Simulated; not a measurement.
# What r²SCAN and CCSD(T) cost for LiGaNO

LiGaNO (SMILES [Li][N]=[O+][Ga]) has 4 atoms, and is taken here with a charge of +1 and with spin multiplicity 3, which need not be its ground state. A run at the CCSD(T)/def2-TZVPP level (129 basis functions) took 95 s, on 1 thread of an Intel Xeon at 2.5 GHz (Skylake/Cascade Lake). Every run below took under five minutes.

Neighbour distances: Ga–O 2.05 Å, N–O 1.22 Å, Li–N 1.82 Å. Single points, computed with an electronic-structure code. Settings: unrestricted. Each one ran with 1 thread of an Intel Xeon at 2.5 GHz (Skylake/Cascade Lake).

| Method | Basis | Energy (hartree) | Correlation energy (hartree) | Wall time | Notes |
| --- | --- | --- | --- | --- | --- |
| PBE0 | def2-TZVPD (148 functions) | −2061.74305 | – | 19 s | also forces |
| CCSD(T) | def2-TZVPP (129 functions) | −2060.51024 | −0.63919 | 95 s | 11 frozen orbitals |

No cost ratio is given, since the runs differ in settings.

Another geometry was used too. Neighbour distances: Ga–O 2.03 Å, N–O 1.25 Å, Li–N 1.82 Å. Single point, run with an electronic-structure code. Settings: def2-SVP (69 functions); unrestricted; no search from other starts. r²SCAN-D4 took 6.0 s on 1 thread of an Intel Xeon at 2.5 GHz (Skylake/Cascade Lake). Result: energy −2061.67408 hartree.

The CCSD(T)/def2-TZVPP run was launched with `dft run input.yaml --threads 1 --pin off --max-ram 2610MiB --events-out events.jsonl --progress --plain --runs-dir runs`.

Each time is the wall time of a single run on a host shared with other jobs, which makes it rough. The times of the program are those of a development build of December 2026. Unless noted, its times include a search for a lower state from other starts. Results belong to these settings; their convergence is not shown here.
